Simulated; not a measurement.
The cost of calculations on C6H17InO

C6H17InO has 25 atoms, and is taken here as neutral and with spin multiplicity 1. A run at the CCSD(T)/def2-TZVPP level finished in 46 s, on one NVIDIA H100 GPU and 4 threads of an AMD EPYC 7R13 (Zen 3). Every run below took under a minute.

Neighbour distances include: In–O 2.45 Å, In–C 2.19 to 2.21 Å, C–C 1.52 to 1.53 Å, O–H 0.97 Å. Single points, run with an electronic-structure code. Settings: def2-TZVPP; core potential. Each run used one NVIDIA H100 GPU and 4 threads of an AMD EPYC 7R13 (Zen 3).

Method     Energy (hartree)  Dipole (D)  Wall time  Notes
PBE-D4     −503.93053        2.40        2.6 s      also forces
r²SCAN-D4  −504.22652        2.43        3.3 s      also forces
B3LYP-D4   −504.45757        2.43        2.7 s      also forces
PBE0-D4    −503.97601        2.42        2.7 s      also forces
ωB97M-V    −504.11136        2.44        4.4 s      also forces
PBE-QIDH   −503.72014        –           3.5 s
MP2        −502.91011        –           2.8 s
CCSD(T)    −503.04501        –           46 s

No ratio to PBE-D4 is drawn for the higher levels, because of different settings or a GPU on a shared host.

Each time is the wall time of a single run on a shared host, where other jobs can slow it. Other jobs may have used the GPU too. The times of the program are those of a development build of December 2026. Unless noted, its times include a search for a lower state from other starts. The results hold for the settings shown, and need not be converged.
